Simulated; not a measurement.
# C4H6O4: results and run times by method

C4H6O4 (SMILES CC(=O)OCOC=O) has 14 atoms, and is taken here as neutral and with spin multiplicity 1. A run at the CCSD(T)/def2-SVP level (142 basis functions) finished in 42 s, on 4 threads of an Arm Neoverse V1.

Neighbour distances: C–O 1.19 to 1.41 Å, C–C 1.50 Å, C–H 1.10 to 1.11 Å. Single points, run with an electronic-structure code. Each one ran with 4 threads of an Arm Neoverse V1.

| Method | Basis | Energy (hartree) | Correlation energy (hartree) | Wall time | Notes |
| --- | --- | --- | --- | --- | --- |
| MP2 | def2-TZVPP (332 functions) | −456.19675 | −1.56838 | 9.0 s | 8 frozen orbitals |
| CCSD(T) | def2-SVP (142 functions) | −455.42524 | −1.33642 | 42 s | 8 frozen orbitals |

No ratio is drawn from the two times, since the runs differ in settings.

Another geometry was used too. Neighbour distances: C–O 1.19 to 1.42 Å, C–C 1.50 Å, C–H 1.09 to 1.10 Å. Single point, run with an electronic-structure code. Settings: def2-SVP (142 functions); no search from other starts. r²SCAN-D4 took 2.0 s on 4 threads of an Arm Neoverse V1. Result: energy −456.36764 hartree.

The CCSD(T)/def2-SVP run was launched with `dft run input.yaml --threads 4 --pin off --max-ram 8700MiB --events-out events.jsonl --progress --plain --runs-dir runs`.

Times are wall-clock times, each measured once on a shared host, where other jobs can slow it. The times of the program are those of a development build of December 2026. Unless noted, its times include a search for a lower state from other starts. Results belong to these settings; their convergence is not shown here.
